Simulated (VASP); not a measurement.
# ScCO3: results and run times by method

The system is a crystal of composition ScCO3. A run at the HSE06 level (10 atoms, 3×3×3 k mesh) took 21 min in VASP, with 1 MPI rank on an AMD EPYC (Zen 5).

Cell: 10 atoms, space group R-3c, edges of 4.739, 4.739 and 5.768 Å, angles of 65.7°, 114.3° and 120°, 9.87 Å³ per atom. Single points with forces and stress, computed with VASP 6.6.1. Settings: no spin polarisation.

| Method | Basis | k mesh | Gap (eV) | Pressure (GPa) | Largest force (eV/Å) | Wall time | Hardware | Notes |
| --- | --- | --- | --- | --- | --- | --- | --- | --- |
| PBE | PAW (C, O, Sc_sv), 600 eV | 7×7×7 | none | 2.9 | 1.798 | 4.3 min | 1 MPI rank, Intel Xeon |  |
| HSE06 | PAW (C, O, Sc_sv), 520 eV | 3×3×3 | 0.02 | −2.7 | 2.006 | 21 min | 1 MPI rank, AMD EPYC (Zen 5) | PRECFOCK = Fast |

No ratio is drawn from the two times, since the runs differ in hardware and settings. The forces show that the atoms are well away from equilibrium. The time of HSE06 includes a first step with PBE, which took 26 s.

Each step of the HSE06 run was launched with `mpirun -np 1 vasp_std > vasp.out`.

Each time is the wall time of a single run on a shared host, where other jobs can slow it. Gaps are read on the k mesh, which can miss the band edges. The results hold for the settings shown, and need not be converged.
